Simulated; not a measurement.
# The cost of calculations on C3H7GaSi

C3H7GaSi has 12 atoms, and is taken here as neutral and with spin multiplicity 3, which need not be its ground state. A run at the HSE06/def2-SVPD level (178 basis functions) finished in 33 s, on 4 threads of an Arm Neoverse V1. Every run below took under a minute.

Neighbour distances include: Ga–C 1.96 Å, Si–C 1.84 to 2.27 Å, C–C 1.35 to 1.51 Å, Ga–H 1.57 Å. Single points, run with an electronic-structure code. Settings: unrestricted. Each run used 4 threads of an Arm Neoverse V1.

| Method | Basis | Energy (hartree) | Dipole (D) | Wall time | Notes |
| --- | --- | --- | --- | --- | --- |
| PBEsol | cc-pVDZ (122 functions) | −2329.51668 | – | 7.5 s |  |
| HSE06 | def2-SVPD (178 functions) | −2331.70561 | 0.74 | 33 s | also forces |

No ratio is drawn from the two times, since the runs differ in settings.

The HSE06/def2-SVPD run was launched with `dft run in.yaml --threads 4 --pin off --events-out ev --progress --plain --max-ram 10444MiB`.

Each time is the wall time of a single run on a host shared with other jobs, which makes it rough. The times of the program are those of a development build of December 2026. Unless noted, its times include a search for a lower state from other starts. Results belong to these settings; their convergence is not shown here.
